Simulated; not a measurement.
# Timings for C4H10O2: HF and r²SCAN

C4H10O2 (SMILES CCCC(O)O) has 16 atoms, and is taken here as neutral and with spin multiplicity 1. A run at the r²SCAN-D4/def2-SVP level (134 basis functions) finished in 2.8 s, on 2 threads of an Arm Neoverse V2. Every run below took under ten seconds.

Neighbour distances: C–O 1.40 Å, C–C 1.52 to 1.53 Å, O–H 0.96 to 0.97 Å, C–H 1.09 to 1.10 Å. Single points, computed with an electronic-structure code. Each one ran with 2 threads of an Arm Neoverse V2.

| Method | Basis | Energy (hartree) | Wall time | Notes |
| --- | --- | --- | --- | --- |
| r²SCAN-D4 | def2-SVP (134 functions) | −308.49000 | 2.8 s | no search from other starts |
| HF | STO-3G (40 functions) | −303.13091 | 0.20 s |  |

No cost ratio is given, since the runs differ in settings.

The r²SCAN-D4/def2-SVP run was launched with `dft run input.yaml --threads 2 --pin off --max-ram 4350MiB --events-out events.jsonl --progress --plain --runs-dir runs`.

Each time is the wall time of a single run on a shared host, where other jobs can slow it. The program was a development build of December 2026, and later builds may differ in speed. Unless noted, its times include a search for a lower state from other starts. Results belong to these settings; their convergence is not shown here.
